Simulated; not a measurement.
# What HF and r²SCAN cost for BNHO

BNHO has 4 atoms, and is taken here as neutral and with spin multiplicity 2. A run at the r²SCAN-D4/def2-SVP level (47 basis functions) needed 0.74 s, on 1 thread of an Intel Xeon 6975P-C (Granite Rapids). Every run below took under ten seconds.

Neighbour distances: B–O 1.18 Å, N–H 1.03 Å. No bond of normal length joins BO and NH, which come within 1.94 Å. Single points, run with an electronic-structure code. Settings: unrestricted. Each run used 1 thread of an Intel Xeon 6975P-C (Granite Rapids).

| Method | Basis | Energy (hartree) | Wall time | Notes |
| --- | --- | --- | --- | --- |
| r²SCAN-D4 | def2-SVP (47 functions) | −155.04503 | 0.74 s | no search from other starts |
| HF | STO-3G (16 functions) | −152.43819 | 0.12 s |  |

No ratio is drawn from the two times, since the runs differ in settings. ⟨S²⟩ of the unrestricted determinant reaches 1.91, against 0.75 for a pure spin state.

The r²SCAN-D4/def2-SVP run was launched with `dft run input.yaml --threads 1 --pin off --max-ram 2610MiB --events-out events.jsonl --progress --plain --runs-dir runs`.

Each time is the wall time of a single run on a host shared with other jobs, which makes it rough. The times of the program are those of a development build of December 2026. Unless noted, its times include a search for a lower state from other starts. The results hold for the settings shown, and need not be converged.
